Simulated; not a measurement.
# The cost of calculations on Si3N2H8

Si3N2H8 (SMILES N[Si]N([SiH3])[SiH3]) has 13 atoms, and is taken here as neutral and with spin multiplicity 1. A run at the CCSD(T)/def2-TZVPP level (300 basis functions) needed 4.9 min, on 4 threads of an Arm Neoverse V1. Every run below took under ten minutes.

Neighbour distances: Si–N 1.71 to 1.75 Å, Si–H 1.48 to 1.49 Å, N–H 1.01 Å. Single points, run with an electronic-structure code. Hardware for each run: 4 threads of an Arm Neoverse V1.

| Method | Basis | Energy (hartree) | Correlation energy (hartree) | HOMO–LUMO gap (eV) | Dipole (D) | Wall time | Notes |
| --- | --- | --- | --- | --- | --- | --- | --- |
| BLYP-D4 | def2-TZVPP (300 functions) | −982.91644 | – | 3.81 | – | 3.2 s |  |
| revPBE-D4 | def2-TZVPP (300 functions) | −982.75044 | – | 3.81 | – | 3.2 s |  |
| B97M-V | def2-TZVPP (300 functions) | −982.70050 | – | 4.20 | – | 13 s |  |
| r²SCAN-D4 | def2-TZVPP (300 functions) | −982.79800 | – | 4.08 | 1.87 | 7.5 s | also forces |
| HSE06-D4 | def2-TZVPP (300 functions) | −982.42255 | – | 4.88 | – | 5.5 s |  |
| LC-ωPBE | def2-TZVPP (300 functions) | −982.59142 | – | 10.35 | – | 4.0 s |  |
| PBE0-D4 | def2-TZVPP (300 functions) | −982.44910 | – | 5.65 | – | 4.9 s |  |
| B2PLYP | def2-TZVPP (300 functions) | −982.49088 | – | – | – | 9.0 s | 17 frozen orbitals |
| MP2 | def2-QZVPP (564 functions) | −981.38486 | −0.83797 | – | – | 40 s | 17 frozen orbitals |
| RPA@PBE | def2-TZVPP (300 functions) | −981.81102 | −1.37083 | – | – | 9.5 s | 17 frozen orbitals |
| CCSD(T) | def2-TZVPP (300 functions) | −981.38899 | −0.87539 | – | – | 4.9 min | 17 frozen orbitals |

At the same numerical settings on the same kind of machine, B2PLYP/def2-TZVPP took about 2.8 times as long as BLYP-D4/def2-TZVPP, RPA@PBE/def2-TZVPP about 3.0 times and CCSD(T)/def2-TZVPP about 92 times. No ratio to BLYP-D4/def2-TZVPP is drawn for r²SCAN-D4/def2-TZVPP or MP2/def2-QZVPP, since the runs differ in settings.

The CCSD(T)/def2-TZVPP run was launched with `dft run in.yaml --threads 4 --pin off --events-out ev --progress --plain --max-ram 10444MiB`.

Each time is the wall time of a single run on a host shared with other jobs, which makes it rough. The program was a development build of December 2026, and later builds may differ in speed. Unless noted, its times include a search for a lower state from other starts. The results hold for the settings shown, and need not be converged.
